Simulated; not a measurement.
C2H4AlF: results and run times by method

C2H4AlF (SMILES C=[CH][AlH][F]) has 8 atoms, and is taken here as neutral and with spin multiplicity 1. A run at the CCSD(T)/cc-pVDZ level (80 basis functions) needed 13 s, on 1 thread of an Arm Neoverse V1. Every run below took under a minute.

Neighbour distances include: Al–F 1.65 Å, Al–C 1.93 Å, C–C 1.34 Å, Al–H 1.58 Å. Single points, computed with an electronic-structure code. Settings: cc-pVDZ (80 functions). Each run used 1 thread of an Arm Neoverse V1.

Method    Energy (hartree)  Correlation energy (hartree)  HOMO–LUMO gap (eV)  Wall time  Notes
PBE       −420.58185        –                             4.75                5.7 s
revPBE    −420.81683        –                             4.80                5.4 s
r²SCAN    −420.81215        –                             5.27                12 s
HF        −419.47566        –                             12.32               2.1 s
B3LYP     −420.95552        –                             6.50                6.9 s
HSE06     −420.60639        –                             6.18                7.2 s
PBE0      −420.62112        –                             6.96                6.9 s
PBE-QIDH  −420.46645        –                             –                   9.3 s      8 frozen orbitals
MP2       −419.99076        −0.51510                      –                   2.4 s      8 frozen orbitals
RPA@PBE   −420.27184        −0.83021                      –                   9.0 s      8 frozen orbitals
CCSD(T)   −420.04038        −0.56473                      –                   13 s       8 frozen orbitals

With matching settings and hardware, PBE-QIDH took about 1.6 times as long as PBE, MP2 about 0.42 times and RPA@PBE about 1.6 times. A ratio under one can come from fewer iterations or a quieter host. No ratio to PBE is drawn for CCSD(T), since the runs differ in settings. MP2 gives 91 % of the correlation energy of CCSD(T).

The CCSD(T) run was launched with:
    dft run job.yaml --threads 1 --pin off --max-ram 2610MiB --events-out events.jsonl --progress --plain --runs-dir runs

Each time is the wall time of a single run on a host shared with other jobs, which makes it rough. The times of the program are those of a development build of December 2026. Unless noted, its times include a search for a lower state from other starts. Results belong to these settings; their convergence is not shown here.
